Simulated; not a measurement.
# The cost of calculations on C6H7ClS

C6H7ClS (SMILES CCc1sccc1Cl) has 15 atoms, and is taken here as neutral and with spin multiplicity 3, which need not be its ground state. A run at the PBE0/def2-SVPD level (230 basis functions) finished in 22 s, on 4 threads of an Arm Neoverse V1. Every run below took under a minute.

Neighbour distances: C–Cl 1.74 Å, C–S 1.72 to 1.73 Å, C–C 1.37 to 1.53 Å, C–H 1.09 to 1.10 Å. Single point, run with an electronic-structure code. Settings: def2-SVPD (230 functions); unrestricted. PBE0 took 22 s on 4 threads of an Arm Neoverse V1. Result: energy −1090.12700 hartree.

Another geometry was used too. Neighbour distances: C–Cl 1.72 Å, C–S 1.72 to 1.73 Å, C–C 1.35 to 1.53 Å, C–H 1.07 to 1.09 Å. Single point, run with an electronic-structure code. Settings: def2-SVP (155 functions); unrestricted; no search from other starts. r²SCAN-D4 took 6.9 s on 4 threads of an Arm Neoverse V1. Result: energy −1090.47627 hartree.

The PBE0/def2-SVPD run was launched with `dft run input.yaml --threads 4 --pin off --max-ram 7830MiB --events-out events.jsonl --progress --plain --runs-dir runs`.

Times are wall-clock times, each measured once on a host shared with other jobs, which makes it rough. The times of the program are those of a development build of December 2026. Unless noted, its times include a search for a lower state from other starts. Results belong to these settings; their convergence is not shown here.
